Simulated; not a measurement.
# What PBE and HSE06 cost for GeAs2

The system is a crystal of composition GeAs2. A run at the HSE06 level (6 atoms, 4×4×4 k mesh) finished in 33 min, on 1 thread of an Intel Xeon at 2.7 GHz.

Cell: 6 atoms, space group P-42_1m, edges of 5.267, 5.267 and 5.624 Å, angles of 90°, 26.01 Å³ per atom. Single points, run with an electronic-structure code. Settings: no spin polarisation. Hardware for each run: 1 thread of an Intel Xeon at 2.7 GHz.
- PBE (plane waves to 420 eV with PAW; 6×6×6 mesh; started from an earlier run; also bands on a path): 80 s; gap 1.06 eV
- r²SCAN (plane waves to 500 eV with PAW; 6×6×6 mesh; also forces and stress): 49 s; gap 1.30 eV, pressure −2.1 GPa, largest force 0.302 eV/Å
- HSE06 (plane waves to 420 eV with PAW; 4×4×4 mesh; also forces, stress, bands on a path, DOS, populations and fields on a grid): 33 min; gap 1.40 eV, pressure −2.3 GPa, largest force 0.340 eV/Å

No ratio to PBE is drawn for r²SCAN or HSE06, since the runs differ in settings.

The HSE06 run was launched with `dft run input.yaml --threads 1 --pin off --max-ram 2560MiB --backend cpu --events-out ev --progress --plain --runs-dir out`.

Each time is the wall time of a single run on a host shared with other jobs, which makes it rough. The program was a development build of December 2026, and later builds may differ in speed. Gaps are read on the k mesh, which can miss the band edges. Results belong to these settings; their convergence is not shown here.
